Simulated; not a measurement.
# AlSiH7O3 at 2 levels of theory: results, times and hardware

AlSiH7O3 has 12 atoms, and is taken here as neutral and with spin multiplicity 1. A geometry optimisation at the B3LYP-D4/cc-pVDZ level (113 basis functions) finished in 32 s, on 4 threads of an Arm Neoverse V2. Every run below took under a minute.

Neighbour distances at the start include: Si–O 1.71 Å, Al–O 1.73 Å, Si–H 1.49 to 1.50 Å, Al–H 1.57 Å. No bond of normal length joins AlH3O2 and SiH4O, which come within 1.87 Å. Geometry optimisation, computed with an electronic-structure code. Settings: cc-pVDZ (113 functions). B3LYP-D4 took 32 s on 4 threads of an Arm Neoverse V2. Result: energy −762.01802 hartree, dipole 0.95 D.

Neighbour distances at the start include: Si–O 1.69 Å, Al–O 1.71 Å, Si–H 1.50 to 1.51 Å, Al–H 1.55 Å. No bond of normal length joins AlH3O2 and SiH4O, which come within 1.92 Å. Geometry optimisation, run with an electronic-structure code. Settings: def2-SVP (113 functions). PBE-D4 took 48 s on 2 threads of an Intel Xeon 6975P-C (Granite Rapids). Result: energy −761.08409 hartree, dipole 0.77 D.

The B3LYP-D4/cc-pVDZ run was launched with `dft run input.yaml --threads 4 --pin off --max-ram 5120MiB --backend cpu --events-out ev --progress --plain --runs-dir out`.

Times are wall-clock times, each measured once on a host shared with other jobs, which makes it rough. The program was a development build of December 2026, and later builds may differ in speed. Unless noted, its times include a search for a lower state from other starts. The results hold for the settings shown, and need not be converged.
